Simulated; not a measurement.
# What HF and r²SCAN cost for BNHOF

BNHOF has 5 atoms, and is taken here with a charge of +1 and with spin multiplicity 2. A run at the r²SCAN-D4/def2-SVP level (61 basis functions) took 2.7 s, on 1 thread of an Arm Neoverse V1. Every run below took under ten seconds.

Neighbour distances: B–O 1.22 Å, B–N 1.33 Å, F–H 0.96 Å. No bond of normal length joins BNO and HF, which come within 1.97 Å. Single points, run with an electronic-structure code. Settings: unrestricted. Each run used 1 thread of an Arm Neoverse V1.

| Method | Basis | Energy (hartree) | Wall time | Notes |
| --- | --- | --- | --- | --- |
| r²SCAN-D4 | def2-SVP (61 functions) | −254.42286 | 2.7 s | no search from other starts |
| HF | STO-3G (21 functions) | −250.18439 | 0.48 s |  |

No ratio is drawn from the two times, since the runs differ in settings. ⟨S²⟩ of the unrestricted determinant reaches 1.66, against 0.75 for a pure spin state.

The r²SCAN-D4/def2-SVP run was launched with `dft run input.yaml --threads 1 --pin off --max-ram 2610MiB --events-out events.jsonl --progress --plain --runs-dir runs`.

Times are wall-clock times, each measured once on a shared host, where other jobs can slow it. The times of the program are those of a development build of December 2026. Unless noted, its times include a search for a lower state from other starts. The results hold for the settings shown, and need not be converged.
